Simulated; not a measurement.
# What HF and r²SCAN cost for CHBFO

CHBFO (SMILES O=C[B]F) has 5 atoms, and is taken here as neutral and with spin multiplicity 2. A run at the r²SCAN-D4/def2-SVP level (61 basis functions) took 5.4 s, on 1 thread of an AMD EPYC (Zen 3).

Neighbour distances: C–O 1.22 Å, B–F 1.29 Å, B–C 1.46 Å, C–H 1.13 Å. Single points, computed with an electronic-structure code. Settings: unrestricted. Hardware for each run: 1 thread of an AMD EPYC (Zen 3).

| Method | Basis | Energy (hartree) | Wall time | Notes |
| --- | --- | --- | --- | --- |
| r²SCAN-D4 | def2-SVP (61 functions) | −238.26527 | 5.4 s | no search from other starts |
| HF | STO-3G (21 functions) | −234.16909 | 1.0 s |  |

No ratio is drawn from the two times, since the runs differ in settings. ⟨S²⟩ of the unrestricted determinant reaches 1.00, against 0.75 for a pure spin state.

The r²SCAN-D4/def2-SVP run was launched with `dft run input.yaml --threads 1 --pin off --max-ram 2610MiB --events-out events.jsonl --progress --plain --runs-dir runs`.

Times are wall-clock times, each measured once on a host shared with other jobs, which makes it rough. The program was a development build of December 2026, and later builds may differ in speed. Unless noted, its times include a search for a lower state from other starts. The results hold for the settings shown, and need not be converged.
